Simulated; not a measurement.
# Timings for C2H5FOSi: r²SCAN and PBE0

C2H5FOSi (SMILES C=CO[SiH2]F) has 10 atoms, and is taken here as neutral and with spin multiplicity 3, which need not be its ground state. A run at the PBE0/def2-TZVPD level (242 basis functions) took 6.3 s, on 2 threads of an Intel Xeon Platinum 8559C (Emerald Rapids). Every run below took under ten seconds.

Neighbour distances include: Si–F 1.63 Å, Si–O 1.66 Å, C–O 1.36 Å, C–C 1.34 Å. Single point, computed with an electronic-structure code. Settings: def2-TZVPD (242 functions); unrestricted. PBE0 took 6.3 s on 2 threads of an Intel Xeon Platinum 8559C (Emerald Rapids). Result: energy −543.42180 hartree.

Another geometry was used too. Neighbour distances include: Si–F 1.61 Å, Si–O 1.61 Å, C–O 1.35 Å, C–C 1.32 Å. Single point, run with an electronic-structure code. Settings: def2-SVP (99 functions); unrestricted; no search from other starts. r²SCAN-D4 took 1.6 s on 2 threads of an Intel Xeon Platinum 8559C (Emerald Rapids). Result: energy −543.24178 hartree.

The PBE0/def2-TZVPD run was launched with `dft run input.yaml --threads 2 --pin off --max-ram 4350MiB --events-out events.jsonl --progress --plain --runs-dir runs`.

Each time is the wall time of a single run on a shared host, where other jobs can slow it. The times of the program are those of a development build of December 2026. Unless noted, its times include a search for a lower state from other starts. The results hold for the settings shown, and need not be converged.
